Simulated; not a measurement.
# What PBE and CCSDT(Q) cost for SbH4

SbH4 has 5 atoms, and is taken here as neutral and with spin multiplicity 4, which need not be its ground state. A run at the CCSDT(Q)/def2-SVPD level (64 basis functions) finished in 60 s, on 1 thread of an Arm Neoverse V1. Every run below took under five minutes.

Neighbour distances: Sb–H 1.87 Å. Single points, computed with an electronic-structure code. Settings: unrestricted; core potential. Each one ran with 1 thread of an Arm Neoverse V1.

| Method | Basis | Energy (hartree) | Correlation energy (hartree) | Wall time | Notes |
| --- | --- | --- | --- | --- | --- |
| PBE | def2-SVPD (64 functions) | −242.37580 | – | 1.5 s |  |
| r²SCAN | def2-SVPD (64 functions) | −242.48381 | – | 3.2 s |  |
| HF | def2-SVPD (64 functions) | −241.31729 | – | 1.0 s |  |
| B3LYP | def2-SVPD (64 functions) | −242.47326 | – | 1.9 s |  |
| PBE0 | def2-SVPD (64 functions) | −242.38454 | – | 1.8 s |  |
| ωB97M-V | def2-SVPD (64 functions) | −242.30667 | – | 7.5 s |  |
| B2PLYP | def2-SVPD (64 functions) | −242.07998 | – | 2.6 s | 9 frozen orbitals |
| MP2 | def2-SVP (46 functions) | −241.45580 | −0.14068 | 0.63 s | no frozen orbitals |
| RPA@PBE | def2-SVPD (64 functions) | −241.56558 | −0.27604 | 2.3 s | 9 frozen orbitals |
| CCSD | def2-SVPD (64 functions) | −241.46652 | −0.14923 | 3.1 s | 9 frozen orbitals |
| CCSD(T) | def2-SVPD (64 functions) | −241.47210 | −0.15480 | 3.4 s | 9 frozen orbitals |
| CCSDT | def2-mTZVP (48 functions) | −241.44760 | −0.13241 | 75 s | 9 frozen orbitals; no search from other starts; also forces |
| CCSDT(Q) | def2-SVPD (64 functions) | −241.47401 | −0.15671 | 60 s | 9 frozen orbitals |

No ratio to PBE/def2-SVPD is drawn for the higher levels, because of different settings or searches for a lower state. ⟨S²⟩ of the unrestricted determinant reaches 3.92, against 3.75 for a pure spin state. CCSDT(Q)/def2-SVPD lies 1.91 millihartree below CCSD(T)/def2-SVPD.

The CCSDT(Q)/def2-SVPD run was launched with `dft run in.yaml --threads 1 --pin off --events-out ev --progress --plain --max-ram 2393MiB`.

Each time is the wall time of a single run on a shared host, where other jobs can slow it. The program was a development build of December 2026, and later builds may differ in speed. Unless noted, its times include a search for a lower state from other starts. Results belong to these settings; their convergence is not shown here.
